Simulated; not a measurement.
# The cost of calculations on C2H8GeSi

C2H8GeSi (SMILES [SiH3][CH]1[CH2][GeH2]1) has 12 atoms, and is taken here as neutral and with spin multiplicity 3, which need not be its ground state. A run at the B2GP-PLYP/def2-mTZVPP level (141 basis functions) finished in 42 s, on 4 threads of an Arm Neoverse V1. Every run below took under a minute.

Neighbour distances include: Ge–C 1.94 to 1.96 Å, Si–C 1.85 Å, C–C 1.53 Å, Ge–H 1.52 Å. Single points, run with an electronic-structure code. Settings: unrestricted. Each run used 4 threads of an Arm Neoverse V1.

| Method | Basis | Energy (hartree) | Wall time | Notes |
| --- | --- | --- | --- | --- |
| LC-ωPBE | def2-mTZVP (120 functions) | −2446.89679 | 4.6 s | density fitting |
| B2GP-PLYP | def2-mTZVPP (141 functions) | −2446.50970 | 42 s | 16 frozen orbitals; also forces |

No cost ratio is given, since the runs differ in settings.

The B2GP-PLYP/def2-mTZVPP run was launched with `dft run in.yaml --threads 4 --pin off --events-out ev --progress --plain --max-ram 10444MiB`.

Each time is the wall time of a single run on a shared host, where other jobs can slow it. The times of the program are those of a development build of December 2026. Unless noted, its times include a search for a lower state from other starts. Results belong to these settings; their convergence is not shown here.
